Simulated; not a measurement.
# Mo31HS64: results and run times by method

The system is a supercell of composition Mo31HS64 with a charge of −2 per cell. A run at the HSE06 level (96 atoms, 1×1×1 shifted k mesh) finished in 2.3 min, on one NVIDIA H100 GPU and 4 threads of an AMD EPYC 7R13 (Zen 3), building on an earlier run. Every run below took under five minutes.

Cell: 96 atoms, edges of 12.489, 12.489 and 12.083 Å, angles of 90°, 90° and 120°, 17.00 Å³ per atom. Single points with forces, run with an electronic-structure code. Settings: spin-polarised; total moment held. Each one ran with one NVIDIA H100 GPU and 4 threads of an AMD EPYC 7R13 (Zen 3).

| Method | Basis | k mesh | Gap (eV) | Largest force (eV/Å) | Net moment (μB) | Wall time | Notes |
| --- | --- | --- | --- | --- | --- | --- | --- |
| PBE | PAW (an earlier set), 420 eV | 2×2×2 shifted | 0.24 | 0.138 | 1.00 | 44 s | started from an earlier run; also populations, field gradients and analysis of states |
| r²SCAN | PAW (an earlier set), 500 eV | 1×1×1 shifted | 0.34 | 0.297 | 1.00 | 12 s |  |
| HSE06 | PAW (an earlier set), 420 eV | 1×1×1 shifted | – | 0.584 | – | 2.3 min | started from an earlier run; also populations, field gradients and analysis of states |

No ratio to PBE is drawn for r²SCAN or HSE06, since the runs differ in settings. At one k point in this cell, the results of HSE06 may be off.

Times are wall-clock times, each measured once on a host shared with other jobs, which makes it rough. Other jobs may have used the GPU too. The program was a development build of December 2026, and later builds may differ in speed. With spin, its times can include a search for a lower state. Gaps lie between the cell's highest filled and lowest empty level on the k mesh. The results hold for the settings shown, and need not be converged.
